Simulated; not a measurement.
How long does PBE0 take for GeSOF2?

GeSOF2 (SMILES F[S]1=[Ge]([F])[O]1) has 5 atoms, and is taken here as neutral and with spin multiplicity 3, which need not be its ground state. A run at the PBE0/def2-TZVPD level (220 basis functions) finished in 42 s, on 1 thread of an Arm Neoverse V1. Every run below took under a minute.

Neighbour distances include: Ge–S 2.48 Å, Ge–F 1.76 Å, Ge–O 1.95 Å, S–F 1.63 Å. Single point, run with an electronic-structure code. Settings: def2-TZVPD (220 functions); unrestricted. PBE0 took 42 s on 1 thread of an Arm Neoverse V1. Result: energy −2749.49212 hartree.

Another geometry was used too. Neighbour distances include: Ge–S 2.40 Å, Ge–F 1.81 Å, Ge–O 2.00 Å, S–F 1.66 Å. Single point, computed with an electronic-structure code. Settings: def2-SVP (92 functions); unrestricted; no search from other starts. r²SCAN-D4 took 5.7 s on 1 thread of an Arm Neoverse V1. Result: energy −2749.23428 hartree.

The PBE0/def2-TZVPD run was launched with:
    dft run input.yaml --threads 1 --pin off --max-ram 2610MiB --events-out events.jsonl --progress --plain --runs-dir runs

Each time is the wall time of a single run on a shared host, where other jobs can slow it. The program was a development build of December 2026, and later builds may differ in speed. Unless noted, its times include a search for a lower state from other starts. Results belong to these settings; their convergence is not shown here.
